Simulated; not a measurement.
Timings for B13: PBE, RPA@PBE and more

B13 has 13 atoms, and is taken here with a charge of −1 and with spin multiplicity 1. A run at the RPA@PBE/def2-SVPD level (260 basis functions) needed 38 s, on 4 threads of an Arm Neoverse V1, building on an earlier run. Every run below took under a minute.

Neighbour distances: B–B 1.53 to 1.96 Å. Single points, run with an electronic-structure code. Settings: no search from other starts. Each run used 4 threads of an Arm Neoverse V1.

Method     Basis                       Energy (hartree)  Correlation energy (hartree)  HOMO–LUMO gap (eV)  Wall time  Notes
PBE-D4     def2-SVPD (260 functions)   −322.20511        –                             0.13                7.0 s      started from an earlier run
r²SCAN-D4  def2-TZVPD (481 functions)  −322.79868        –                             0.27                20 s       started from an earlier run
HF         6-31G* (182 functions)      −320.52968        –                             –                   1.7 s      density fitting
B3LYP-D4   6-31G (117 functions)       −322.80601        –                             1.13                2.6 s
PBE0-D4    def2-SVPD (260 functions)   −322.24150        –                             1.39                9.5 s      started from an earlier run
MP2        def2-SVPD (260 functions)   −321.48169        −1.16662                      –                   12 s       13 frozen orbitals; started from an earlier run
RPA@PBE    def2-SVPD (260 functions)   −322.03527        −1.80243                      –                   38 s       13 frozen orbitals; started from an earlier run

No ratio to PBE-D4/def2-SVPD is drawn for the higher levels, because of different settings or a start from an earlier run.

The RPA@PBE/def2-SVPD run was launched with:
    dft run in.yaml --threads 4 --pin off --events-out ev --progress --plain --max-ram 6963MiB

Each time is the wall time of a single run on a host shared with other jobs, which makes it rough. The times of the program are those of a development build of December 2026. Results belong to these settings; their convergence is not shown here.
